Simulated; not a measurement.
# What PBE and B2PLYP cost for C17H13Cl3N2Si

C17H13Cl3N2Si has 36 atoms, and is taken here with a charge of −1 and with spin multiplicity 2. A run at the B2PLYP/def2-TZVP level (815 basis functions) needed 12 s, on one NVIDIA H100 GPU and 2 threads of an AMD EPYC 7R13 (Zen 3), building on an earlier run.

Neighbour distances include: Si–Cl 2.07 Å, Si–C 1.88 Å, C–N 1.33 to 1.35 Å, C–C 1.40 to 1.51 Å. Single points, run with an electronic-structure code. Settings: def2-TZVP (815 functions); unrestricted; no search from other starts; density fitting. Each run used one NVIDIA H100 GPU and 2 threads of an AMD EPYC 7R13 (Zen 3).
- PBE-D4 (started from an earlier run): 7.5 s; energy −2434.16741 hartree
- PBE0-D4: 11 s; energy −2434.34479 hartree
- B2PLYP (39 frozen orbitals; started from an earlier run): 12 s; energy −2434.59162 hartree

No ratio to PBE-D4 is drawn for PBE0-D4 or B2PLYP, because of different settings or a start from an earlier run. The highest filled level lies above zero in at least one run, where the extra charge is then held only by the finite basis.

The B2PLYP run was launched with `dft run in.yaml --threads 2 --pin off --events-out ev --progress --plain --max-ram 22528MiB --backend cuda --devices 0, --max-vram 18GiB`.

Times are wall-clock times, each measured once on a host shared with other jobs, which makes it rough. Other jobs may have used the GPU too. The times of the program are those of a development build of December 2026. Results belong to these settings; their convergence is not shown here.
